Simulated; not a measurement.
# C5H6BPS: results and run times by method

C5H6BPS (SMILES Bc1cpcc(S)c1) has 14 atoms, and is taken here as neutral and with spin multiplicity 1. A run at the r²SCAN-D4/def2-SVP level (150 basis functions) took 6.0 s, on 2 threads of an Intel Xeon at 2.5 GHz (Skylake/Cascade Lake). Every run below took under ten seconds.

Neighbour distances include: C–S 1.81 Å, C–P 1.73 to 1.74 Å, C–C 1.38 to 1.40 Å, B–C 1.55 Å. Single points, run with an electronic-structure code. Each run used 2 threads of an Intel Xeon at 2.5 GHz (Skylake/Cascade Lake).

| Method | Basis | Energy (hartree) | HOMO–LUMO gap (eV) | Wall time | Notes |
| --- | --- | --- | --- | --- | --- |
| r²SCAN-D4 | def2-SVP (150 functions) | −957.92323 | 2.94 | 6.0 s | no search from other starts |
| HF | STO-3G (54 functions) | −944.93110 | – | 0.84 s |  |

No ratio is drawn from the two times, since the runs differ in settings.

The r²SCAN-D4/def2-SVP run was launched with `dft run input.yaml --threads 2 --pin off --max-ram 5220MiB --events-out events.jsonl --progress --plain --runs-dir runs`.

Times are wall-clock times, each measured once on a shared host, where other jobs can slow it. The times of the program are those of a development build of December 2026. Unless noted, its times include a search for a lower state from other starts. Results belong to these settings; their convergence is not shown here.
